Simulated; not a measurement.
Ga2Cl6: results and run times by method

Ga2Cl6 has 8 atoms, and is taken here as neutral and with spin multiplicity 1. A run at the CCSD(T)/def2-SVP level (172 basis functions) finished in 81 s, on 4 threads of an Arm Neoverse V1, building on an earlier run. Every run below took under five minutes.

Neighbour distances: Ga–Cl 2.14 to 2.46 Å, Cl–Cl 2.33 Å. Single points, run with an electronic-structure code. Settings: no search from other starts. Each one ran with 4 threads of an Arm Neoverse V1.

Method     Basis                      Energy (hartree)  Correlation energy (hartree)  HOMO–LUMO gap (eV)  Dipole (D)  Wall time  Notes
PBE-D4     def2-TZVP (318 functions)  −6609.55181       –                             1.71                3.38        7.5 s      started from an earlier run; also forces
r²SCAN-D4  def2-TZVP (318 functions)  −6611.04047       –                             1.95                –           15 s       started from an earlier run
HF         STO-3G (90 functions)      −6529.43646       –                             6.82                –           1.9 s
HSE06-D4   def2-TZVP (318 functions)  −6609.78373       –                             2.55                –           15 s       started from an earlier run
PBE0-D4    def2-TZVP (318 functions)  −6609.82856       –                             3.22                –           24 s       started from an earlier run
ωB97X-V    def2-TZVP (318 functions)  −6610.43761       –                             6.46                –           33 s       started from an earlier run
B2PLYP     def2-TZVP (318 functions)  −6609.71742       –                             –                   –           21 s       48 frozen orbitals; started from an earlier run
MP2        def2-TZVP (318 functions)  −6605.35046       −1.58218                      –                   –           43 s       48 frozen orbitals; started from an earlier run
CCSD(T)    def2-SVP (172 functions)   −6603.65058       −1.32099                      –                   –           81 s       48 frozen orbitals; started from an earlier run

No ratio to PBE-D4/def2-TZVP is drawn for the higher levels, since the runs differ in settings.

The CCSD(T)/def2-SVP run was launched with:
    dft run in.yaml --threads 4 --pin off --events-out ev --progress --plain --max-ram 4787MiB

Times are wall-clock times, each measured once on a host shared with other jobs, which makes it rough. The program was a development build of December 2026, and later builds may differ in speed. Results belong to these settings; their convergence is not shown here.
